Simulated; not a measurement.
# C3P2: results and run times by method

The system is a crystal of composition C3P2. A run at the r²SCAN level (10 atoms, 8×8×6 k mesh) needed 2.3 min, on 1 thread of an Intel Xeon at 2.5 GHz (Skylake/Cascade Lake).

Starting cell: 10 atoms, space group C2/m, edges of 7.063, 7.063 and 4.626 Å, angles of 93.3°, 93.3° and 39.5°, 14.65 Å³ per atom. Relaxation of cell and atoms, computed with an electronic-structure code. Settings: plane waves to 420 eV with PAW; an 8×8×8 k mesh; no spin polarisation. PBE took 31 min on 1 thread of an Intel Xeon at 2.5 GHz (Skylake/Cascade Lake). Result: relaxed volume 16.34 Å³/atom, gap 0.05 eV.

Another cell: 10 atoms, space group C2/m, edges of 7.039, 7.039 and 5.168 Å, angles of 89.7°, 89.7° and 39.7°, 16.34 Å³ per atom. Single point with forces and stress, computed with an electronic-structure code. Settings: plane waves to 500 eV with PAW; an 8×8×6 k mesh; no spin polarisation. r²SCAN took 2.3 min on 1 thread of an Intel Xeon at 2.5 GHz (Skylake/Cascade Lake). Result: gap 0.09 eV, pressure −2.1 GPa, largest force 0.252 eV/Å.

The r²SCAN run was launched with `dft run input.yaml --threads 1 --pin off --max-ram 2560MiB --backend cpu --events-out ev --progress --plain --runs-dir out`.

Each time is the wall time of a single run on a shared host, where other jobs can slow it. The program was a development build of December 2026, and later builds may differ in speed. Gaps are read on the k mesh, which can miss the band edges. Results belong to these settings; their convergence is not shown here.
